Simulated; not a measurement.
# How long does CCSD(T) take for GaSbNHO?

GaSbNHO (SMILES [NH]=[Sb][O][Ga]) has 5 atoms, and is taken here as neutral and with spin multiplicity 1. A run at the CCSD(T)/def2-SVP level (91 basis functions) took 27 s, on 1 thread of an AMD EPYC (Zen 3). Every run below took under a minute.

Neighbour distances: Sb–O 1.99 Å, Sb–N 1.90 Å, Ga–O 1.81 Å, N–H 1.03 Å. Single points, run with an electronic-structure code. Settings: core potential. Each run used 1 thread of an AMD EPYC (Zen 3).
- PBE0 (def2-TZVPD, 196 functions; also forces): 32 s; energy −2295.37104 hartree, HOMO–LUMO gap 4.72 eV, dipole 2.83 D
- MP2 (def2-TZVPP, 174 functions; 15 frozen orbitals): 20 s; energy −2293.46647 hartree, correlation energy −1.00416 hartree
- CCSD(T) (def2-SVP, 91 functions; 15 frozen orbitals): 27 s; energy −2292.73333 hartree, correlation energy −0.70676 hartree

No ratio to PBE0/def2-TZVPD is drawn for MP2/def2-TZVPP or CCSD(T)/def2-SVP, since the runs differ in settings.

Another geometry was used too. Neighbour distances: Sb–O 1.96 Å, Sb–N 1.85 Å, Ga–O 1.75 Å, N–H 1.02 Å. Single point, run with an electronic-structure code. Settings: def2-SVP (91 functions); no search from other starts; core potential. r²SCAN-D4 took 5.7 s on 1 thread of an AMD EPYC (Zen 3). Result: energy −2295.35442 hartree, HOMO–LUMO gap 3.11 eV.

The CCSD(T)/def2-SVP run was launched with `dft run input.yaml --threads 1 --pin off --max-ram 2610MiB --events-out events.jsonl --progress --plain --runs-dir runs`.

Each time is the wall time of a single run on a shared host, where other jobs can slow it. The times of the program are those of a development build of December 2026. Unless noted, its times include a search for a lower state from other starts. Results belong to these settings; their convergence is not shown here.
